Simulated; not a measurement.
# BaZnF4 at 2 levels of theory: results, times and hardware

The system is a crystal of composition BaZnF4. A relaxation of cell and atoms at the r²SCAN+rVV10 level (6 atoms, 6×6×4 k mesh) needed 3.5 min, on 2 threads of an AMD EPYC 7R13 (Zen 3). Every run below took under five minutes.

Starting cell: 6 atoms, space group P2/m, edges of 5.302, 3.590 and 7.595 Å, angles of 90°, 136.2° and 90°, 16.68 Å³ per atom. Relaxation of cell and atoms, run with an electronic-structure code. Further output: fields on a grid. Settings: plane waves to 500 eV with PAW; a 6×6×4 k mesh; no spin polarisation. r²SCAN+rVV10 took 3.5 min on 2 threads of an AMD EPYC 7R13 (Zen 3). Result: relaxed volume 15.62 Å³/atom, gap 4.84 eV.

Starting cell: 6 atoms, space group P2/m, edges of 5.080, 3.175 and 5.545 Å, angles of 90°, 90.2° and 90°, 14.90 Å³ per atom. Relaxation of cell and atoms, run with an electronic-structure code. Settings: plane waves to 420 eV with PAW; a 4×6×4 k mesh; no spin polarisation. PBEsol took 2.7 min on 2 threads of an AMD EPYC 7R13 (Zen 3). Result: relaxed volume 16.68 Å³/atom, gap 4.36 eV.

The r²SCAN+rVV10 run was launched with `dft run input.yaml --threads 2 --pin off --max-ram 20275MiB --backend cpu --events-out ev --progress --plain --runs-dir out`.

Each time is the wall time of a single run on a host shared with other jobs, which makes it rough. The times of the program are those of a development build of December 2026. Gaps are read on the k mesh, which can miss the band edges. The results hold for the settings shown, and need not be converged.
